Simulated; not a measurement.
# The cost of calculations on C3H7Li

C3H7Li has 11 atoms, and is taken here as neutral and with spin multiplicity 1. A run at the CCSD(T)/def2-TZVPP level (210 basis functions) took 55 s, on 2 threads of an AMD EPYC 7B13 (Zen 3). Every run below took under a minute.

Neighbour distances: C–C 1.33 to 1.49 Å, Li–C 2.40 to 2.45 Å, C–H 1.09 Å, Li–H 1.61 Å. Single points, run with an electronic-structure code. Settings: def2-TZVPP (210 functions). Each run used 2 threads of an AMD EPYC 7B13 (Zen 3).
- PBE-D4: 1.9 s; energy −125.84769 hartree
- r²SCAN-D4: 3.4 s; energy −125.95643 hartree
- B3LYP-D4: 2.1 s; energy −126.07212 hartree
- PBE0-D4: 2.3 s; energy −125.87193 hartree, HOMO–LUMO gap 3.74 eV
- ωB97M-V: 7.5 s; energy −125.95714 hartree
- CCSD(T) (3 frozen orbitals): 55 s; energy −125.75694 hartree, correlation energy −0.63705 hartree

At the same numerical settings on the same kind of machine, r²SCAN-D4 took about 1.8 times as long as PBE-D4, ωB97M-V about 4.0 times and CCSD(T) about 29 times.

The CCSD(T) run was launched with `dft run in.yaml --threads 2 --pin off --events-out ev --progress --plain --max-ram 4352MiB`.

Times are wall-clock times, each measured once on a shared host, where other jobs can slow it. The times of the program are those of a development build of December 2026. Unless noted, its times include a search for a lower state from other starts. Results belong to these settings; their convergence is not shown here.
